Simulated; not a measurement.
# CH4AlBS at 6 levels of theory: results, times and hardware

CH4AlBS has 8 atoms, and is taken here as neutral and with spin multiplicity 1. A run at the CCSD(T)/def2-TZVPP level (202 basis functions) needed 57 s, on 2 threads of an Arm Neoverse V1. Every run below took under a minute.

Neighbour distances include: Al–S 2.19 Å, Al–C 1.94 Å, B–C 1.35 Å, S–H 1.34 Å. Single points, run with an electronic-structure code. Settings: def2-TZVPP (202 functions). Hardware for each run: 2 threads of an Arm Neoverse V1.

| Method | Energy (hartree) | Correlation energy (hartree) | HOMO–LUMO gap (eV) | Wall time | Notes |
| --- | --- | --- | --- | --- | --- |
| PBE-D4 | −705.61662 | – | – | 2.7 s |  |
| r²SCAN-D4 | −705.92606 | – | – | 6.0 s |  |
| B3LYP-D4 | −706.08130 | – | – | 3.5 s |  |
| PBE0-D4 | −705.68321 | – | 5.93 | 3.7 s |  |
| ωB97M-V | −705.94855 | – | – | 12 s |  |
| CCSD(T) | −704.95198 | −0.57940 | – | 57 s | 12 frozen orbitals |

With matching settings and hardware, r²SCAN-D4 took about 2.3 times as long as PBE-D4, ωB97M-V about 4.5 times and CCSD(T) about 21 times.

The CCSD(T) run was launched with `dft run in.yaml --threads 2 --pin off --events-out ev --progress --plain --max-ram 4352MiB`.

Times are wall-clock times, each measured once on a shared host, where other jobs can slow it. The times of the program are those of a development build of December 2026. Unless noted, its times include a search for a lower state from other starts. Results belong to these settings; their convergence is not shown here.
